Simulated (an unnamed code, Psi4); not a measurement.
# BSiH4Cl: results and run times by method

BSiH4Cl has 7 atoms, and is taken here with a charge of −1 and with spin multiplicity 2. A run at the CCSD/def2-TZVP level (129 basis functions) took 3.0 s in the unnamed code, on one NVIDIA H100 GPU and 2 threads of an AMD EPYC 7R13 (Zen 3).

Neighbour distances: B–Cl 1.70 Å, B–Si 1.98 Å, Si–H 1.47 Å, B–H 1.18 Å. Single points, computed with Psi4 1.11. Settings: 6-311+G** (106 functions); unrestricted. Each one ran with 1 thread of an AMD EPYC 7B13 (Zen 3).
- HF (also forces): energy −775.46481 hartree
- MP2 (11 frozen orbitals): energy −775.81338 hartree, correlation energy −0.34857 hartree

Another geometry was used too. Neighbour distances: B–Cl 1.74 Å, B–Si 2.05 Å, Si–H 1.40 to 1.58 Å, B–H 1.18 Å. The geometry need not be a minimum. Single point, run with the unnamed code. Settings: def2-TZVP (129 functions); unrestricted. CCSD (11 frozen orbitals) took 3.0 s on one NVIDIA H100 GPU and 2 threads of an AMD EPYC 7R13 (Zen 3). Result: energy −775.94267 hartree, correlation energy −0.47375 hartree.

Another geometry was used too. Neighbour distances: B–Cl 1.75 Å, B–Si 2.02 Å, Si–H 1.49 to 1.50 Å, B–H 1.20 Å. Single point, run with the unnamed code. Settings: def2-TZVPD (162 functions); unrestricted; no search from other starts. PBE0 took 5.7 s on 1 thread of an Arm Neoverse V1. Result: energy −776.68883 hartree.

The CCSD/def2-TZVP run was launched with `dft run in.yaml --threads 2 --pin off --events-out ev --progress --plain --max-ram 20480MiB --backend cuda --devices 0, --max-vram 18GiB`.

Times are wall-clock times, each measured once on a shared host, where other jobs can slow it. Other jobs may have used the GPU too. The times of the unnamed code are those of a development build of December 2026. Unless noted, its times include a search for a lower state from other starts. Results belong to these settings; their convergence is not shown here.
